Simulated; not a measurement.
# The cost of calculations on CCuFSn

CCuFSn has 4 atoms, and is taken here as neutral and with spin multiplicity 3, which need not be its ground state. A run at the CCSD(T)/def2-TZVP level (157 basis functions) needed 3.8 min, on 1 thread of an Intel Xeon 6975P-C (Granite Rapids).

Neighbour distances: Sn–C 2.05 Å, Cu–F 1.74 Å, Cu–C 1.76 Å. Single points, run with an electronic-structure code. Settings: unrestricted; core potential. Hardware for each run: 1 thread of an Intel Xeon 6975P-C (Granite Rapids).

| Method | Basis | Energy (hartree) | Correlation energy (hartree) | Dipole (D) | Wall time | Notes |
| --- | --- | --- | --- | --- | --- | --- |
| PBE0 | def2-TZVPD (181 functions) | −1992.35931 | – | 8.52 | 14 s | also forces |
| CCSD(T) | def2-TZVP (157 functions) | −1990.84391 | −1.25396 | – | 3.8 min | 11 frozen orbitals |

No ratio is drawn from the two times, since the runs differ in settings. ⟨S²⟩ of the unrestricted determinant reaches 2.72, against 2.00 for a pure spin state. The T1 diagnostic reaches 0.061, so coupled cluster is less dependable here than usual.

The CCSD(T)/def2-TZVP run was launched with `dft run input.yaml --threads 1 --pin off --max-ram 2610MiB --events-out events.jsonl --progress --plain --runs-dir runs`.

Times are wall-clock times, each measured once on a host shared with other jobs, which makes it rough. The times of the program are those of a development build of December 2026. Unless noted, its times include a search for a lower state from other starts. The results hold for the settings shown, and need not be converged.
